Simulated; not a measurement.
# How long does CCSD(T) take for C2H3NO?

C2H3NO has 7 atoms, and is taken here with a charge of +1 and with spin multiplicity 2. A run at the CCSD(T)/def2-TZVPP level (166 basis functions) needed 1.8 min, on 2 threads of an Arm Neoverse V2. Every run below took under five minutes.

Neighbour distances include: C–O 1.16 Å, C–N 1.43 Å, C–C 1.32 Å, N–H 1.01 Å. Single points, run with an electronic-structure code. Settings: unrestricted. Each run used 2 threads of an Arm Neoverse V2.

| Method | Basis | Energy (hartree) | Correlation energy (hartree) | Wall time | Notes |
| --- | --- | --- | --- | --- | --- |
| PBE-D4 | def2-TZVPP (166 functions) | −207.45826 | – | 6.5 s |  |
| r²SCAN-D4 | def2-TZVPP (166 functions) | −207.58178 | – | 5.5 s |  |
| B3LYP-D4 | def2-TZVPP (166 functions) | −207.69561 | – | 3.9 s |  |
| PBE0-D4 | def2-TZVPP (166 functions) | −207.45438 | – | 3.9 s |  |
| ωB97M-V | def2-TZVPP (166 functions) | −207.61637 | – | 14 s |  |
| B2PLYP | def2-TZVPP (166 functions) | −207.53228 | – | 4.4 s | 4 frozen orbitals |
| MP2 | def2-QZVPP (318 functions) | −207.28570 | −0.74881 | 24 s | 4 frozen orbitals |
| CCSD(T) | def2-TZVPP (166 functions) | −207.28058 | −0.75267 | 1.8 min | 4 frozen orbitals |

No ratio to PBE-D4/def2-TZVPP is drawn for the higher levels, because of different settings or searches for a lower state.

The CCSD(T)/def2-TZVPP run was launched with `dft run in.yaml --threads 2 --pin off --events-out ev --progress --plain --max-ram 4352MiB`.

Each time is the wall time of a single run on a host shared with other jobs, which makes it rough. The times of the program are those of a development build of December 2026. Unless noted, its times include a search for a lower state from other starts. Results belong to these settings; their convergence is not shown here.
